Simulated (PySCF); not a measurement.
# What PBE and PBE0 cost for C6H10ClN3

C6H10ClN3 (SMILES Cc1nn(C(C)C)nc1Cl) has 20 atoms, and is taken here as neutral and with spin multiplicity 1. An NMR calculation at the PBE0/pcSseg-1 level (227 basis functions) took 36 s in PySCF, on 1 thread of an Arm Neoverse V2.

Neighbour distances include: C–Cl 1.71 Å, N–N 1.31 to 1.32 Å, C–N 1.32 to 1.46 Å, C–C 1.41 to 1.52 Å. NMR calculations, run with PySCF 2.14.0 (with in-house routines). Settings: pcSseg-1 (227 functions); density fitting. Each run used 1 thread of an Arm Neoverse V2.

| Method | Mean C shielding (ppm) | Mean H shielding (ppm) | HOMO–LUMO gap (eV) | Wall time | Notes |
| --- | --- | --- | --- | --- | --- |
| PBE | 112.9 | 29.27 | 4.89 | 50 s |  |
| PBE0 | 117.0 | 29.28 | 6.98 | 36 s | continuum solvent, cyclohexane |

No cost ratio is given, since the runs differ in settings.

Times are wall-clock times, each measured once on a host shared with other jobs, which makes it rough. The results hold for the settings shown, and need not be converged.
